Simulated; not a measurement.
# How long does MP2 take for KLiBHO2?

KLiBHO2 has 6 atoms, and is taken here as neutral and with spin multiplicity 1. A run at the MP2/6-31G* level (97 basis functions) finished in 4.2 s, on 1 thread of an Intel Xeon at 2.5 GHz (Skylake/Cascade Lake).

Neighbour distances: K–O 3.36 Å, K–Li 2.87 Å, B–O 1.20 to 1.30 Å, O–H 0.95 Å. Single points, computed with an electronic-structure code. Settings: 6-31G* (97 functions). Each run used 1 thread of an Intel Xeon at 2.5 GHz (Skylake/Cascade Lake).
- BLYP: 4.8 s; energy −783.32778 hartree
- MP2 (8 frozen orbitals): 4.2 s; energy −782.20498 hartree, correlation energy −0.57442 hartree

No cost ratio is given, because of searches for a lower state.

The MP2 run was launched with `dft run in.yaml --threads 1 --pin off --max-ram 2610MiB --events-out events.jsonl --progress --plain --runs-dir runs`.

Times are wall-clock times, each measured once on a host shared with other jobs, which makes it rough. The program was a development build of December 2026, and later builds may differ in speed. Unless noted, its times include a search for a lower state from other starts. Results belong to these settings; their convergence is not shown here.
